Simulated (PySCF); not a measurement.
# What HCTH407 and PBE0 cost for C6H12N

C6H12N (SMILES C=CCC1CC[NH2+]1) has 19 atoms, and is taken here with a charge of +1 and with spin multiplicity 1. An NMR calculation at the PBE0/pcSseg-1 level (179 basis functions) finished in 24 s in PySCF, on 1 thread of an Arm Neoverse V2. Every run below took under a minute.

Neighbour distances: C–N 1.49 to 1.51 Å, C–C 1.33 to 1.54 Å, N–H 1.02 to 1.04 Å, C–H 1.08 to 1.09 Å. NMR calculations with field gradients, computed with PySCF 2.14.0 (with in-house routines). Settings: pcSseg-1 (179 functions); density fitting. Each one ran with 1 thread of an Arm Neoverse V2.

| Method | Mean C shielding (ppm) | Mean H shielding (ppm) | HOMO–LUMO gap (eV) | Wall time |
| --- | --- | --- | --- | --- |
| HCTH407 | 110.8 | 27.09 | 5.66 | 33 s |
| PBE0 | 112.7 | 27.13 | 7.76 | 24 s |

No ratio is drawn from the two times, since the runs differ in settings.

Times are wall-clock times, each measured once on a shared host, where other jobs can slow it. The results hold for the settings shown, and need not be converged.
